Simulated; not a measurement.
# C3H6BFO: results and run times by method

C3H6BFO has 12 atoms, and is taken here as neutral and with spin multiplicity 1. A run at the CCSD(T)/def2-TZVPP level (270 basis functions) needed 4.0 min, on 4 threads of an Arm Neoverse V2. Every run below took under five minutes.

Neighbour distances include: C–F 1.37 Å, C–O 1.24 Å, B–O 1.75 Å, C–C 1.48 to 1.52 Å. Single points, computed with an electronic-structure code. Each run used 4 threads of an Arm Neoverse V2.

| Method | Basis | Energy (hartree) | Correlation energy (hartree) | HOMO–LUMO gap (eV) | Dipole (D) | Wall time | Notes |
| --- | --- | --- | --- | --- | --- | --- | --- |
| LDA | def2-TZVPP (270 functions) | −315.37686 | – | 3.97 | – | 1.1 s |  |
| revPBE-D4 | def2-TZVPP (270 functions) | −317.85940 | – | 4.06 | – | 1.8 s |  |
| B97M-V | def2-TZVPP (270 functions) | −317.88572 | – | 4.70 | – | 9.0 s |  |
| r²SCAN-D4 | def2-TZVPP (270 functions) | −317.76578 | – | 4.51 | 3.19 | 4.7 s | also forces |
| CAM-B3LYP-D4 | def2-TZVPP (270 functions) | −317.80725 | – | 9.29 | – | 3.1 s |  |
| HSE06-D4 | def2-TZVPP (270 functions) | −317.56412 | – | 5.79 | – | 3.0 s |  |
| PBE0-D4 | def2-TZVPP (270 functions) | −317.58077 | – | 6.59 | – | 2.7 s |  |
| PBE-QIDH | def2-TZVPP (270 functions) | −317.52736 | – | – | – | 5.5 s | 6 frozen orbitals |
| MP2 | def2-QZVPP (522 functions) | −317.33828 | −1.16066 | – | – | 25 s | 6 frozen orbitals |
| RPA@PBE | def2-TZVPP (270 functions) | −317.82615 | −1.73323 | – | – | 6.0 s | 6 frozen orbitals |
| CCSD(T) | def2-TZVPP (270 functions) | −317.32309 | −1.15964 | – | – | 4.0 min | 6 frozen orbitals |

At the same numerical settings on the same kind of machine, PBE-QIDH/def2-TZVPP took about 5.0 times as long as LDA/def2-TZVPP, RPA@PBE/def2-TZVPP about 5.5 times and CCSD(T)/def2-TZVPP about 220 times. No ratio to LDA/def2-TZVPP is drawn for r²SCAN-D4/def2-TZVPP or MP2/def2-QZVPP, since the runs differ in settings.

The CCSD(T)/def2-TZVPP run was launched with `dft run in.yaml --threads 4 --pin off --events-out ev --progress --plain --max-ram 10444MiB`.

Times are wall-clock times, each measured once on a host shared with other jobs, which makes it rough. The program was a development build of December 2026, and later builds may differ in speed. Unless noted, its times include a search for a lower state from other starts. Results belong to these settings; their convergence is not shown here.
